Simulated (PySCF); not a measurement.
# C7H12O: results and run times by method

C7H12O (SMILES COC1CC2CCC21) has 20 atoms, and is taken here as neutral and with spin multiplicity 1. An NMR calculation at the PBE0/pcSseg-1 level (196 basis functions) finished in 31 s in PySCF, on 1 thread of an AMD EPYC 9R14 (Zen 4). Every run below took under a minute.

Neighbour distances: C–O 1.40 Å, C–C 1.53 to 1.55 Å, C–H 1.09 to 1.10 Å. NMR calculations, run with PySCF 2.14.0 (with in-house routines). Settings: density fitting. Each one ran with 1 thread of an AMD EPYC 9R14 (Zen 4).

| Method | Basis | Mean C shielding (ppm) | Mean H shielding (ppm) | HOMO–LUMO gap (eV) | Wall time | Notes |
| --- | --- | --- | --- | --- | --- | --- |
| OLYP | 6-31++G** (216 functions) | 152.2 | 29.03 | 4.63 | 49 s | also field gradients and a triplet excitation |
| PBE0 | pcSseg-1 (196 functions) | 146.7 | 29.03 | 8.34 | 31 s | also field gradients and fields on a grid |
| ωB97X-D | def2-SVPD (259 functions) | 159.5 | 29.27 | 11.51 | 43 s | continuum solvent, dichloromethane |

No ratio to OLYP/6-31++G** is drawn for PBE0/pcSseg-1 or ωB97X-D/def2-SVPD, since the runs differ in settings.

Times are wall-clock times, each measured once on a shared host, where other jobs can slow it. Results belong to these settings; their convergence is not shown here.
